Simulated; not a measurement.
# Timings for TiBr2: PBE and HSE06

The system is a crystal of composition TiBr2. A run at the HSE06 level (3 atoms, 6×6×4 k mesh) took 9.1 min, on 1 thread of an Arm Neoverse V2. Every run below took under ten minutes.

Cell: 3 atoms, space group P-6m2, edges of 3.469, 3.469 and 7.918 Å, angles of 90°, 90° and 120°, 27.50 Å³ per atom. Single points, computed with an electronic-structure code. Settings: plane waves to 420 eV with PAW; no spin polarisation. Each one ran with 1 thread of an Arm Neoverse V2.

| Method | k mesh | Gap (eV) | Pressure (GPa) | Largest force (eV/Å) | Wall time | Notes |
| --- | --- | --- | --- | --- | --- | --- |
| PBE | 12×12×4 | 0.73 | – | – | 8.0 s | started from an earlier run; also analysis of states |
| HSE06 | 6×6×4 | 1.10 | −1.7 | 0.215 | 9.1 min | also forces, stress, bands on a path, DOS, populations and fields on a grid |

No cost ratio is given, since the runs differ in settings.

The HSE06 run was launched with `dft run input.yaml --threads 1 --pin off --max-ram 2560MiB --backend cpu --events-out ev --progress --plain --runs-dir out`.

Times are wall-clock times, each measured once on a shared host, where other jobs can slow it. The program was a development build of December 2026, and later builds may differ in speed. Gaps are read on the k mesh, which can miss the band edges. The results hold for the settings shown, and need not be converged.
